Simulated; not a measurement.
C2H6FNZn: results and run times by method

C2H6FNZn has 11 atoms, and is taken here as neutral and with spin multiplicity 1. A run at the r²SCAN-D4/def2-SVP level (117 basis functions) needed 1.9 s, on 2 threads of an Intel Xeon Platinum 8488C (Sapphire Rapids).

Neighbour distances include: Zn–F 2.04 Å, Zn–C 2.06 Å, C–N 1.51 Å, C–C 1.51 Å. Single points, run with an electronic-structure code. Hardware for each run: 2 threads of an Intel Xeon Platinum 8488C (Sapphire Rapids).

Method     Basis                     Energy (hartree)  HOMO–LUMO gap (eV)  Wall time  Notes
r²SCAN-D4  def2-SVP (117 functions)  −2013.13562       1.10                1.9 s      no search from other starts
HF         STO-3G (44 functions)     −1987.22385       –                   1.2 s

No cost ratio is given, since the runs differ in settings.

The r²SCAN-D4/def2-SVP run was launched with:
    dft run input.yaml --threads 2 --pin off --max-ram 5220MiB --events-out events.jsonl --progress --plain --runs-dir runs

Each time is the wall time of a single run on a host shared with other jobs, which makes it rough. The times of the program are those of a development build of December 2026. Unless noted, its times include a search for a lower state from other starts. The results hold for the settings shown, and need not be converged.
